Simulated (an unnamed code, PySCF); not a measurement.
# PBE0 for C3H8BP

C3H8BP (SMILES [BH3-][P+]1(C)C=C1) has 13 atoms, and is taken here as neutral and with spin multiplicity 1. A TDDFT calculation at the PBE0/def2-SVPD level (168 basis functions) finished in PySCF, on 1 thread of an AMD EPYC 7B13 (Zen 3).

Neighbour distances include: C–P 1.82 to 1.85 Å, B–P 1.95 Å, C–C 1.32 Å, C–H 1.07 to 1.09 Å. Single points, run with the unnamed code. Each one ran with 2 threads of an Intel Xeon at 2.7 GHz.

| Method | Basis | Energy (hartree) | Wall time | Notes |
| --- | --- | --- | --- | --- |
| r²SCAN-D4 | def2-SVP (114 functions) | −484.91591 | 1.8 s | no search from other starts |
| HF | STO-3G (37 functions) | −478.04346 | 0.22 s |  |

No ratio is drawn from the two times, since the runs differ in settings.

Neighbour distances include: C–P 1.82 to 1.85 Å, B–P 1.95 Å, C–C 1.32 Å, C–H 1.07 to 1.09 Å. TDDFT calculation with polarisability, run with PySCF 2.14.0 (with in-house routines). Settings: def2-SVPD (168 functions); density fitting; PBE0 (6 singlets and 2 triplets). Result: lowest singlet excitation 5.48 eV, HOMO–LUMO gap 6.88 eV.

The r²SCAN-D4/def2-SVP run was launched with `dft run input.yaml --threads 2 --pin off --max-ram 4350MiB --events-out events.jsonl --progress --plain --runs-dir runs`.

Each time is the wall time of a single run on a shared host, where other jobs can slow it. The unnamed code was a development build of December 2026, and later builds may differ in speed. Unless noted, its times include a search for a lower state from other starts. The results hold for the settings shown, and need not be converged.
